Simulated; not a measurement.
# What PBE and HSE06 cost for Ga26AlAs26

The system is a supercell of composition Ga26AlAs26 with a charge of +3 per cell. A run at the HSE06 level (53 atoms, 1×1×1 shifted k mesh) needed 35 s, on one NVIDIA H100 GPU and 2 threads of an AMD EPYC 7R13 (Zen 3).

Cell: 53 atoms, edges of 12.017 Å, angles of 60°, 23.15 Å³ per atom. Single points with forces, computed with an electronic-structure code. Settings: no spin polarisation. Each run used one NVIDIA H100 GPU and 2 threads of an AMD EPYC 7R13 (Zen 3).

| Method | Basis | k mesh | Gap (eV) | Largest force (eV/Å) | Wall time |
| --- | --- | --- | --- | --- | --- |
| PBE | PAW (an earlier set), 420 eV | 2×2×2 shifted | 0.46 | 0.165 | 7.4 s |
| r²SCAN | PAW (an earlier set), 500 eV | 1×1×1 shifted | 0.64 | 0.209 | 5.3 s |
| HSE06 | PAW (an earlier set), 420 eV | 1×1×1 shifted | – | 0.242 | 35 s |

No ratio to PBE is drawn for r²SCAN or HSE06, since the runs differ in settings. At one k point in this cell, the results of HSE06 may be off.

Times are wall-clock times, each measured once on a shared host, where other jobs can slow it. Other jobs may have used the GPU too. The times of the program are those of a development build of December 2026. Gaps lie between the cell's highest filled and lowest empty level on the k mesh. The results hold for the settings shown, and need not be converged.
